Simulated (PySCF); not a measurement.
# How long does PBE0 take for C6H10O2?

C6H10O2 (SMILES C=CC1OCCCO1) has 18 atoms, and is taken here as neutral and with spin multiplicity 1. A TDDFT calculation at the PBE0/def2-SVPD level (246 basis functions) finished in 47 s in PySCF, on 1 thread of an Arm Neoverse V1.

Neighbour distances: C–O 1.41 Å, C–C 1.32 to 1.53 Å, C–H 1.08 to 1.11 Å. TDDFT calculations with polarisability, run with PySCF 2.14.0 (with in-house routines). Settings: density fitting. Each one ran with 1 thread of an Arm Neoverse V1.

| Method | Basis | Lowest singlet excitation (eV) | HOMO–LUMO gap (eV) | Wall time | Notes |
| --- | --- | --- | --- | --- | --- |
| LDA | MINI (50 functions) | 3.78 | 3.70 | 6.4 s | 6 singlets and 5 triplets; Tamm–Dancoff |
| PBE0 | def2-SVPD (246 functions) | 6.62 | 7.76 | 47 s | 6 singlets and 2 triplets |

No ratio is drawn from the two times, since the runs differ in settings.

Times are wall-clock times, each measured once on a host shared with other jobs, which makes it rough. Results belong to these settings; their convergence is not shown here.
